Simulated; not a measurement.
# What r²SCAN and CCSD(T) cost for C4H4N2OS

C4H4N2OS (SMILES O=Cc1ccn(S)n1) has 12 atoms, and is taken here as neutral and with spin multiplicity 1. A run at the CCSD(T)/def2-SVP level (136 basis functions) needed 48 s, on 2 threads of an Arm Neoverse V1. Every run below took under a minute.

Neighbour distances include: N–S 1.71 Å, C–O 1.21 Å, N–N 1.33 Å, C–N 1.33 to 1.37 Å. Single points, run with an electronic-structure code. Each one ran with 2 threads of an Arm Neoverse V1.
- MP2 (def2-TZVPP, 315 functions; 12 frozen orbitals): 17 s; energy −736.60047 hartree, correlation energy −1.42727 hartree
- CCSD(T) (def2-SVP, 136 functions; 12 frozen orbitals): 48 s; energy −735.88180 hartree, correlation energy −1.23611 hartree

No ratio is drawn from the two times, since the runs differ in settings.

Another geometry was used too. Neighbour distances include: N–S 1.71 Å, C–O 1.20 Å, N–N 1.31 Å, C–N 1.33 to 1.36 Å. Single point, run with an electronic-structure code. Settings: def2-SVP (136 functions); no search from other starts. r²SCAN-D4 took 3.3 s on 2 threads of an Arm Neoverse V1. Result: energy −737.10467 hartree, HOMO–LUMO gap 3.71 eV.

The CCSD(T)/def2-SVP run was launched with `dft run input.yaml --threads 2 --pin off --max-ram 5220MiB --events-out events.jsonl --progress --plain --runs-dir runs`.

Each time is the wall time of a single run on a shared host, where other jobs can slow it. The times of the program are those of a development build of December 2026. Unless noted, its times include a search for a lower state from other starts. The results hold for the settings shown, and need not be converged.
